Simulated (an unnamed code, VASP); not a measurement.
Sr2ZrTiO6: results and run times by method

The system is a periodic cell of composition Sr2ZrTiO6. A run at the HSE06 level (40 atoms, 1×1×1 k mesh) finished in 4.6 min in VASP, on one NVIDIA H100 GPU and 1 MPI rank on an AMD EPYC 7R13 (Zen 3).

Cell: 40 atoms, space group P1, edges of 7.995 Å, angles of 90°, 12.77 Å³ per atom. Single point with forces and stress, computed with VASP 6.6.1. Settings: plane waves to 520 eV with PAW (O, Sr_sv, Ti_sv, Zr_sv); a 1×1×1 k mesh; no spin polarisation. HSE06 (PRECFOCK = Fast) took 4.6 min on one NVIDIA H100 GPU and 1 MPI rank on an AMD EPYC 7R13 (Zen 3). Result: gap 3.94 eV, pressure 2.5 GPa, largest force 1.587 eV/Å.

The forces show that the atoms are well away from equilibrium. The time of HSE06 includes a first step with PBE, which took 36 s.

Starting cell: 40 atoms, space group P1, edges of 7.993 Å, angles of 90°, 12.77 Å³ per atom. Relaxation of the atoms and part of the cell, computed with the unnamed code. Further output: populations. Settings: plane waves to 420 eV with PAW; a 1×1×1 shifted k mesh; no spin polarisation; symmetry off; PBEsol. Result: relaxed volume 12.77 Å³/atom, gap 3.13 eV.

Each step of the HSE06 run was launched with:
    mpirun -np 1 vasp_gam > vasp.out

Each time is the wall time of a single run on a shared host, where other jobs can slow it. Other jobs may have used the GPU too. The unnamed code was a development build of December 2026. Gaps are read on the k mesh, which can miss the band edges. The 1×1×1 mesh is coarse, and a denser one would cost more. Results belong to these settings; their convergence is not shown here.
